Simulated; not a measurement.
# The cost of calculations on GaH2SeSF

GaH2SeSF has 6 atoms, and is taken here with a charge of +1 and with spin multiplicity 2. A run at the CCSD(T)/def2-TZVPP level (197 basis functions) needed 9.5 s, on one NVIDIA H100 GPU and 2 threads of an AMD EPYC 7R13 (Zen 3).

Neighbour distances include: Ga–Se 2.30 Å, Ga–S 2.18 Å, Ga–F 1.75 Å, Se–H 1.47 Å. Single points, computed with an electronic-structure code. Settings: unrestricted.

| Method | Basis | Energy (hartree) | Correlation energy (hartree) | Wall time | Hardware | Notes |
| --- | --- | --- | --- | --- | --- | --- |
| PBE-D4 | def2-TZVPP (197 functions) | −4824.57661 | – | 9.0 s | 2 threads, AMD EPYC 7R13 (Zen 3) |  |
| r²SCAN-D4 | def2-TZVPP (197 functions) | −4825.39715 | – | 21 s | 2 threads, AMD EPYC 7R13 (Zen 3) |  |
| B3LYP-D4 | def2-TZVPP (197 functions) | −4825.59050 | – | 18 s | 2 threads, AMD EPYC 7R13 (Zen 3) |  |
| PBE0-D4 | def2-TZVPP (197 functions) | −4824.71112 | – | 11 s | 2 threads, AMD EPYC 7R13 (Zen 3) |  |
| ωB97M-V | def2-TZVPP (197 functions) | −4825.18232 | – | 33 s | 2 threads, AMD EPYC 7R13 (Zen 3) |  |
| B2PLYP | def2-TZVPP (197 functions) | −4824.55232 | – | 27 s | 2 threads, AMD EPYC 7R13 (Zen 3) | 24 frozen orbitals |
| MP2 | def2-QZVPP (365 functions) | −4822.66092 | −1.46866 | 7.5 s | 1 × NVIDIA H100 + 2 threads, AMD EPYC 7R13 (Zen 3) | 24 frozen orbitals |
| CCSD(T) | def2-TZVPP (197 functions) | −4822.02849 | −0.94011 | 9.5 s | 1 × NVIDIA H100 + 2 threads, AMD EPYC 7R13 (Zen 3) | 24 frozen orbitals |

No ratio to PBE-D4/def2-TZVPP is drawn for the higher levels, because of different hardware or settings or searches for a lower state.

The CCSD(T)/def2-TZVPP run was launched with `dft run in.yaml --threads 2 --pin off --events-out ev --progress --plain --max-ram 32768MiB --backend cuda --devices 0, --max-vram 18GiB`.

Times are wall-clock times, each measured once on a host shared with other jobs, which makes it rough. Other jobs may have used the GPU too. The program was a development build of December 2026, and later builds may differ in speed. Unless noted, its times include a search for a lower state from other starts. Results belong to these settings; their convergence is not shown here.
